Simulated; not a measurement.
# Timings for C4H6FLi: r²SCAN, CCSD(T) and more

C4H6FLi has 12 atoms, and is taken here as neutral and with spin multiplicity 1. A run at the CCSD(T)/def2-SVP level (109 basis functions) took 12 s, on 2 threads of an Arm Neoverse V2.

Neighbour distances: C–C 1.34 to 1.46 Å, Li–F 1.59 Å, Li–C 2.46 to 2.47 Å, C–H 1.09 Å. Single points, computed with an electronic-structure code. Each one ran with 2 threads of an Arm Neoverse V2.
- PBE0 (def2-TZVPD, 259 functions; also forces): 7.5 s; energy −263.21644 hartree, HOMO–LUMO gap 5.17 eV, dipole 7.31 D
- MP2 (def2-TZVPP, 258 functions; 5 frozen orbitals): 5.1 s; energy −262.93838 hartree, correlation energy −0.95703 hartree
- CCSD(T) (def2-SVP, 109 functions; 5 frozen orbitals): 12 s; energy −262.48816 hartree, correlation energy −0.81245 hartree

No ratio to PBE0/def2-TZVPD is drawn for MP2/def2-TZVPP or CCSD(T)/def2-SVP, since the runs differ in settings.

Another geometry was used too. Neighbour distances: C–C 1.33 to 1.45 Å, Li–F 1.53 Å, Li–C 2.24 Å, C–H 1.08 Å. Single point, run with an electronic-structure code. Settings: def2-SVP (109 functions); no search from other starts. r²SCAN-D4 took 1.8 s on 2 threads of an Arm Neoverse V2. Result: energy −263.06887 hartree.

The CCSD(T)/def2-SVP run was launched with `dft run input.yaml --threads 2 --pin off --max-ram 4350MiB --events-out events.jsonl --progress --plain --runs-dir runs`.

Each time is the wall time of a single run on a shared host, where other jobs can slow it. The times of the program are those of a development build of December 2026. Unless noted, its times include a search for a lower state from other starts. The results hold for the settings shown, and need not be converged.
